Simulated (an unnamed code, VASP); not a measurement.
# The cost of calculations on ScAlTe3

The system is a crystal of composition ScAlTe3. A relaxation of cell and atoms at the r²SCAN+rVV10 level (10 atoms, 4×4×4 k mesh) took 80 s in the unnamed code, on 4 threads of an Intel Xeon Platinum 8488C (Sapphire Rapids).

Starting cell: 10 atoms, space group R-3, edges of 7.599 Å, angles of 55.3°, 27.64 Å³ per atom. Relaxation of cell and atoms, computed with the unnamed code. Settings: plane waves to 500 eV with PAW; a 4×4×4 k mesh; no spin polarisation. r²SCAN+rVV10 took 80 s on 4 threads of an Intel Xeon Platinum 8488C (Sapphire Rapids). Result: relaxed volume 28.25 Å³/atom, gap 0.69 eV.

The cell is the same as at the start above. Single point with forces, stress and fields on a grid, run with VASP 6.6.1. Settings: plane waves to 500 eV with PAW (Al, Sc_sv, Te); a 4×4×4 k mesh; no spin polarisation; PBEsol. Result: gap 0.31 eV, pressure 0.1 GPa, largest force 0.011 eV/Å.

The r²SCAN+rVV10 run was launched with `dft run input.yaml --threads 4 --pin off --max-ram 4608MiB --backend cpu --events-out ev --progress --plain --runs-dir out`.

Each time is the wall time of a single run on a host shared with other jobs, which makes it rough. The times of the unnamed code are those of a development build of December 2026. Gaps are read on the k mesh, which can miss the band edges. Results belong to these settings; their convergence is not shown here.
